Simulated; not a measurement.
# What r²SCAN and CCSD(T) cost for CH3AlGaO

CH3AlGaO has 7 atoms, and is taken here with a charge of +1 and with spin multiplicity 1. A run at the CCSD(T)/def2-TZVP level (165 basis functions) needed 29 s, on 2 threads of an Intel Xeon Platinum 8259CL (Cascade Lake).

Neighbour distances include: Ga–C 2.40 Å, Al–O 1.62 Å, Al–C 1.94 Å, O–H 0.96 Å. Single points, computed with an electronic-structure code. Each run used 2 threads of an Intel Xeon Platinum 8259CL (Cascade Lake).
- r²SCAN-D4 (def2-SVP, 93 functions; no search from other starts): 1.8 s; energy −2281.68369 hartree, HOMO–LUMO gap 3.41 eV
- HF (STO-3G, 40 functions): 1.1 s; energy −2252.66187 hartree

No ratio is drawn from the two times, since the runs differ in settings.

Another geometry was used too. Neighbour distances include: Ga–C 2.21 Å, Al–O 1.65 Å, Al–C 1.88 Å, O–H 0.96 Å. Single point, computed with an electronic-structure code. Settings: def2-TZVP (165 functions). CCSD(T) (16 frozen orbitals) took 29 s on 2 threads of an Intel Xeon Platinum 8259CL (Cascade Lake). Result: energy −2280.20977 hartree, correlation energy −0.70050 hartree.

The CCSD(T)/def2-TZVP run was launched with `dft run input.yaml --threads 2 --pin off --max-ram 4350MiB --events-out events.jsonl --progress --plain --runs-dir runs`.

Each time is the wall time of a single run on a shared host, where other jobs can slow it. The program was a development build of December 2026, and later builds may differ in speed. Unless noted, its times include a search for a lower state from other starts. Results belong to these settings; their convergence is not shown here.
